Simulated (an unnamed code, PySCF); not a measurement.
# Timings for C4H6OSSi: r²SCAN, CCSD(T) and more

C4H6OSSi (SMILES [SiH3]Oc1ccsc1) has 13 atoms, and is taken here as neutral and with spin multiplicity 1. A run at the CCSD(T)/def2-SVP level (136 basis functions) took 20 s in the unnamed code, on 4 threads of an Arm Neoverse V1.

Neighbour distances include: C–S 1.72 Å, Si–O 1.68 Å, C–O 1.35 Å, C–C 1.37 to 1.43 Å. Single points, computed with the unnamed code. Hardware for each run: 4 threads of an Arm Neoverse V1.

| Method | Basis | Energy (hartree) | Correlation energy (hartree) | Wall time | Notes |
| --- | --- | --- | --- | --- | --- |
| MP2 | def2-TZVPP (323 functions) | −917.57800 | −1.16404 | 9.0 s | 15 frozen orbitals |
| CCSD(T) | def2-SVP (136 functions) | −916.92622 | −1.02415 | 20 s | 15 frozen orbitals |

No ratio is drawn from the two times, since the runs differ in settings.

Another geometry was used too. Neighbour distances include: Si–O 1.63 Å, C–S 1.72 Å, C–O 1.34 Å, C–C 1.35 to 1.42 Å. NMR calculation with field gradients, computed with PySCF 2.14.0 (with in-house routines). Settings: pcSseg-1 (163 functions); density fitting; PBE0. Result: mean C shielding 55.2 ppm, mean H shielding 25.81 ppm, HOMO–LUMO gap 6.20 eV.

Another geometry was used too. Neighbour distances include: C–S 1.72 Å, Si–O 1.63 Å, C–O 1.34 Å, C–C 1.35 to 1.42 Å. Single point, computed with the unnamed code. Settings: def2-SVP (136 functions); no search from other starts. r²SCAN-D4 took 1.9 s on 4 threads of an Arm Neoverse V1. Result: energy −918.37939 hartree.

The CCSD(T)/def2-SVP run was launched with `dft run input.yaml --threads 4 --pin off --max-ram 7830MiB --events-out events.jsonl --progress --plain --runs-dir runs`.

Each time is the wall time of a single run on a shared host, where other jobs can slow it. The unnamed code was a development build of December 2026, and later builds may differ in speed. Unless noted, its times include a search for a lower state from other starts. Results belong to these settings; their convergence is not shown here.
